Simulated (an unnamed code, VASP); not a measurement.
# The cost of calculations on NaBH4O4

The system is a periodic cell of composition NaBH4O4. A run at the r²SCAN level (40 atoms, 4×3×4 k mesh) finished in 2.5 min in the unnamed code, on 1 thread of an Arm Neoverse V2.

Cell: 40 atoms, space group P2_1/c, edges of 6.075, 10.292 and 5.842 Å, angles of 90°, 112.7° and 90°, 8.42 Å³ per atom. Single points with forces, stress, populations, fields on a grid and field gradients, computed with the unnamed code. Settings: a 4×3×4 k mesh; no spin polarisation. Each one ran with 1 thread of an Arm Neoverse V2.

| Method | Basis | Gap (eV) | Pressure (GPa) | Largest force (eV/Å) | Wall time |
| --- | --- | --- | --- | --- | --- |
| PBE | PAW, 420 eV | 5.25 | 3.8 | 0.318 | 91 s |
| r²SCAN | PAW, 500 eV | 5.84 | 0.0 | 0.168 | 2.5 min |

No ratio is drawn from the two times, since the runs differ in settings.

The cell is the same as above. Single point with forces, stress and field gradients, computed with VASP 6.6.1. Settings: plane waves to 580 eV with PAW (B, H, Na_pv, O); a 4×3×4 k mesh; no spin polarisation; r²SCAN on one NVIDIA H100 GPU and 4 MPI ranks on an AMD EPYC 7R13 (Zen 3). Result: gap 5.83 eV, pressure 0.0 GPa, largest force 0.050 eV/Å.

The r²SCAN (unnamed code) run was launched with `dft run input.yaml --threads 1 --pin off --max-ram 2560MiB --backend cpu --events-out ev --progress --plain --runs-dir out`.

Each time is the wall time of a single run on a host shared with other jobs, which makes it rough. The times of the unnamed code are those of a development build of December 2026. Gaps are read on the k mesh, which can miss the band edges. Results belong to these settings; their convergence is not shown here.
